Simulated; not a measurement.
# What r²SCAN and HSE06 cost for MgZnO2

The system is a periodic cell of composition MgZnO2. A run at the HSE06 level (128 atoms, 1×1×1 k mesh) needed 54 s, on one NVIDIA GB300 GPU and 8 threads of an Arm Neoverse V2. Every run below took under a minute.

Cell: 128 atoms, space group P1, edges of 11.994 Å, angles of 60°, 9.53 Å³ per atom. Single points with forces, populations and analysis of states, run with an electronic-structure code. Settings: a 1×1×1 k mesh; no spin polarisation. Hardware for each run: one NVIDIA GB300 GPU and 8 threads of an Arm Neoverse V2.

| Method | Basis | Gap (eV) | Largest force (eV/Å) | Wall time |
| --- | --- | --- | --- | --- |
| r²SCAN | PAW, 500 eV | 2.78 | 0.077 | 7.0 s |
| HSE06 | PAW, 420 eV | 3.95 | 0.096 | 54 s |

No ratio is drawn from the two times, since the runs differ in settings.

The HSE06 run was launched with `dft run in.yaml --threads 8 --pin off --max-ram 118750MiB --runs-dir r --events-out ev --progress --plain --backend cuda --devices 0,`.

Times are wall-clock times, each measured once on a shared host, where other jobs can slow it. Other jobs may have used the GPU too. The times of the program are those of a development build of December 2026. Gaps are read on the k mesh, which can miss the band edges. The results hold for the settings shown, and need not be converged.
